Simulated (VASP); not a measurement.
# The cost of calculations on H5O2Cl

The system is a periodic cell of composition H5O2Cl. A run at the r²SCAN level (32 atoms, 6×2×4 k mesh) finished in 26 min in VASP, with 1 MPI rank on an Intel Xeon Platinum 8559C (Emerald Rapids).

Cell: 32 atoms, space group P2_1/c, edges of 3.924, 11.984 and 6.713 Å, angles of 90°, 100.9° and 90°, 9.69 Å³ per atom. Single points with forces, stress and field gradients, computed with VASP 6.6.1. Settings: plane waves to 520 eV with PAW (Cl, H, O); a 6×2×4 k mesh; no spin polarisation.

| Method | Gap (eV) | Pressure (GPa) | Largest force (eV/Å) | Wall time | Hardware |
| --- | --- | --- | --- | --- | --- |
| LDA | 5.01 | 0.2 | 0.803 | 4.6 min | 1 × NVIDIA H100 + 1 MPI rank, AMD EPYC 7R13 (Zen 3) |
| r²SCAN | 5.91 | −0.1 | 0.020 | 26 min | 1 MPI rank, Intel Xeon Platinum 8559C (Emerald Rapids) |

No cost ratio is given, since the runs differ in hardware. The gap is 0.90 eV wider with r²SCAN than with LDA. The time of r²SCAN includes a first step with PBE, which took 6.3 min.

Each step of the r²SCAN run was launched with `mpirun -np 1 vasp_std > vasp.out`.

Times are wall-clock times, each measured once on a shared host, where other jobs can slow it. Other jobs may have used the GPU too. Gaps are read on the k mesh, which can miss the band edges. The results hold for the settings shown, and need not be converged.
